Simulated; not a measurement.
# Ni3 at 9 levels of theory: results, times and hardware

Ni3 has 3 atoms, and is taken here as neutral and with spin multiplicity 3, which need not be its ground state. A run at the RPA@PBE/def2-TZVP level (135 basis functions) finished in 10 s, on 4 threads of an Arm Neoverse V2, building on an earlier run. Every run below took under five minutes.

Neighbour distances: Ni–Ni 2.33 to 2.55 Å. Single points, run with an electronic-structure code. Settings: def2-TZVP (135 functions); unrestricted; no search from other starts; started from an earlier run. Each one ran with 4 threads of an Arm Neoverse V2.

| Method | Energy (hartree) | Correlation energy (hartree) | Wall time | Notes |
| --- | --- | --- | --- | --- |
| PBE-D4 | −4524.30387 | – | 18 s |  |
| revPBE-D4 | −4524.72794 | – | 11 s |  |
| r²SCAN-D4 | −4524.91954 | – | 84 s |  |
| HF | −4520.39533 | – | 51 s |  |
| CAM-B3LYP-D4 | −4525.21840 | – | 67 s |  |
| PBE0-D4 | −4524.22686 | – | 24 s |  |
| r²SCAN0-D4 | −4524.73648 | – | 63 s |  |
| B2PLYP | −4524.29254 | – | 91 s | 15 frozen orbitals |
| RPA@PBE | −4522.67111 | −2.79497 | 10 s | 15 frozen orbitals |

No ratio to PBE-D4 is drawn for the higher levels, because of a start from an earlier run. ⟨S²⟩ of the unrestricted determinant reaches 3.08, against 2.00 for a pure spin state.

The RPA@PBE run was launched with `dft run in.yaml --threads 4 --pin off --events-out ev --progress --plain --max-ram 3916MiB`.

Times are wall-clock times, each measured once on a shared host, where other jobs can slow it. The times of the program are those of a development build of December 2026. The results hold for the settings shown, and need not be converged.
